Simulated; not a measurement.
# C3H5Be: results and run times by method

C3H5Be has 9 atoms, and is taken here as neutral and with spin multiplicity 2. A run at the r²SCAN-D4/def2-SVP level (76 basis functions) took 3.3 s, on 1 thread of an Intel Xeon Platinum 8375C (Ice Lake). Every run below took under ten seconds.

Neighbour distances: C–C 1.43 to 1.50 Å, Be–C 1.76 to 1.77 Å, C–H 1.07 to 1.09 Å, Be–H 1.27 Å. Single points, computed with an electronic-structure code. Settings: unrestricted. Each one ran with 1 thread of an Intel Xeon Platinum 8375C (Ice Lake).
- r²SCAN-D4 (def2-SVP, 76 functions; no search from other starts): 3.3 s; energy −131.75075 hartree
- HF (STO-3G, 25 functions): 0.22 s; energy −129.41291 hartree

No cost ratio is given, since the runs differ in settings.

The r²SCAN-D4/def2-SVP run was launched with `dft run input.yaml --threads 1 --pin off --max-ram 2610MiB --events-out events.jsonl --progress --plain --runs-dir runs`.

Times are wall-clock times, each measured once on a shared host, where other jobs can slow it. The program was a development build of December 2026, and later builds may differ in speed. Unless noted, its times include a search for a lower state from other starts. Results belong to these settings; their convergence is not shown here.
